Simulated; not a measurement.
# The cost of calculations on NaAl15HO24

The system is a supercell of composition NaAl15HO24. A run at the HSE06 level (41 atoms, 1×1×1 shifted k mesh) needed 55 s, on 8 threads of an Intel Xeon 6975P-C (Granite Rapids), building on an earlier run.

Cell: 41 atoms, edges of 5.181, 10.361 and 10.361 Å, angles of 55.3°, 8.54 Å³ per atom. Single points with forces, run with an electronic-structure code. Settings: a 1×1×1 shifted k mesh; spin-polarised; total moment held. Each one ran with 8 threads of an Intel Xeon 6975P-C (Granite Rapids).

| Method | Basis | Gap (eV) | Largest force (eV/Å) | Net moment (μB) | Wall time | Notes |
| --- | --- | --- | --- | --- | --- | --- |
| LDA | PAW (an earlier set), 420 eV | 0.13 | 0.360 | 1.00 | 3.0 s |  |
| PBE | PAW (an earlier set), 550 eV | 0.14 | 0.033 | 1.00 | 4.2 s |  |
| r²SCAN | PAW (an earlier set), 500 eV | 0.19 | 0.480 | 1.00 | 6.8 s |  |
| HSE06 | PAW (an earlier set), 420 eV | 0.64 | 0.580 | 1.00 | 55 s | started from an earlier run; also populations, field gradients and analysis of states |

No ratio to PBE is drawn for r²SCAN or HSE06, since the runs differ in settings. From LDA to HSE06 the gap goes from 0.13 to 0.64 eV. At one k point in this cell, the results of HSE06 may be off.

The HSE06 run was launched with `dft run input.yaml --threads 8 --pin off --max-ram 19783MiB --backend cpu --events-out ev --progress --plain --runs-dir out`.

Times are wall-clock times, each measured once on a host shared with other jobs, which makes it rough. The program was a development build of December 2026, and later builds may differ in speed. With spin, its times can include a search for a lower state. Gaps lie between the cell's highest filled and lowest empty level on the k mesh. The 1×1×1 mesh is coarse, and a denser one would cost more. Results belong to these settings; their convergence is not shown here.
